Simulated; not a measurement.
# How long does r²SCAN take for BSi2H7?

BSi2H7 (SMILES [BH3-][SiH+][SiH3]) has 10 atoms, and is taken here as neutral and with spin multiplicity 1. A run at the r²SCAN-D4/def2-SVP level (85 basis functions) took 1.0 s, on 2 threads of an Intel Xeon at 2.7 GHz.

Neighbour distances: Si–Si 2.33 Å, B–Si 1.96 Å, Si–H 1.47 to 1.50 Å, B–H 1.20 Å. Single points, run with an electronic-structure code. Each run used 2 threads of an Intel Xeon at 2.7 GHz.
- r²SCAN-D4 (def2-SVP, 85 functions; no search from other starts): 1.0 s; energy −607.67578 hartree
- HF (STO-3G, 30 functions): 0.15 s; energy −599.58330 hartree

No cost ratio is given, since the runs differ in settings.

The r²SCAN-D4/def2-SVP run was launched with `dft run input.yaml --threads 2 --pin off --max-ram 4350MiB --events-out events.jsonl --progress --plain --runs-dir runs`.

Times are wall-clock times, each measured once on a host shared with other jobs, which makes it rough. The times of the program are those of a development build of December 2026. Unless noted, its times include a search for a lower state from other starts. The results hold for the settings shown, and need not be converged.
